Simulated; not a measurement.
# CH4B2O at 6 levels of theory: results, times and hardware

CH4B2O has 8 atoms, and is taken here as neutral and with spin multiplicity 1. A run at the CCSD(T)/def2-TZVPP level (180 basis functions) needed 22 s, on 2 threads of an Intel Xeon Platinum 8488C (Sapphire Rapids). Every run below took under a minute.

Neighbour distances: B–O 1.29 to 1.35 Å, B–C 1.39 Å, C–H 1.08 Å, B–H 1.19 Å. Single points, computed with an electronic-structure code. Settings: def2-TZVPP (180 functions). Hardware for each run: 2 threads of an Intel Xeon Platinum 8488C (Sapphire Rapids).

| Method | Energy (hartree) | Correlation energy (hartree) | HOMO–LUMO gap (eV) | Wall time | Notes |
| --- | --- | --- | --- | --- | --- |
| PBE-D4 | −165.28886 | – | – | 1.2 s |  |
| r²SCAN-D4 | −165.41067 | – | – | 1.9 s |  |
| B3LYP-D4 | −165.53450 | – | – | 1.4 s |  |
| PBE0-D4 | −165.30455 | – | 4.77 | 1.5 s |  |
| ωB97M-V | −165.43896 | – | – | 3.8 s |  |
| CCSD(T) | −165.14786 | −0.63456 | – | 22 s | 4 frozen orbitals |

With matching settings and hardware, r²SCAN-D4 took about 1.5 times as long as PBE-D4, ωB97M-V about 3.1 times and CCSD(T) about 18 times.

The CCSD(T) run was launched with `dft run in.yaml --threads 2 --pin off --events-out ev --progress --plain --max-ram 4352MiB`.

Each time is the wall time of a single run on a host shared with other jobs, which makes it rough. The program was a development build of December 2026, and later builds may differ in speed. Unless noted, its times include a search for a lower state from other starts. Results belong to these settings; their convergence is not shown here.
